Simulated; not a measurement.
# What HF and r²SCAN cost for C2H4Al2F

C2H4Al2F has 9 atoms, and is taken here as neutral and with spin multiplicity 2. A run at the r²SCAN-D4/def2-SVP level (98 basis functions) finished in 3.9 s, on 2 threads of an Arm Neoverse V1. Every run below took under ten seconds.

Neighbour distances include: Al–Al 2.60 Å, Al–F 1.65 Å, Al–C 2.11 to 2.13 Å, C–C 1.23 Å. Single points, run with an electronic-structure code. Settings: unrestricted. Each one ran with 2 threads of an Arm Neoverse V1.

| Method | Basis | Energy (hartree) | Wall time | Notes |
| --- | --- | --- | --- | --- |
| r²SCAN-D4 | def2-SVP (98 functions) | −662.83194 | 3.9 s | no search from other starts |
| HF | STO-3G (37 functions) | −653.03733 | 0.44 s |  |

No cost ratio is given, since the runs differ in settings. ⟨S²⟩ of the unrestricted determinant reaches 1.03, against 0.75 for a pure spin state.

The r²SCAN-D4/def2-SVP run was launched with `dft run input.yaml --threads 2 --pin off --max-ram 4350MiB --events-out events.jsonl --progress --plain --runs-dir runs`.

Times are wall-clock times, each measured once on a shared host, where other jobs can slow it. The times of the program are those of a development build of December 2026. Unless noted, its times include a search for a lower state from other starts. The results hold for the settings shown, and need not be converged.
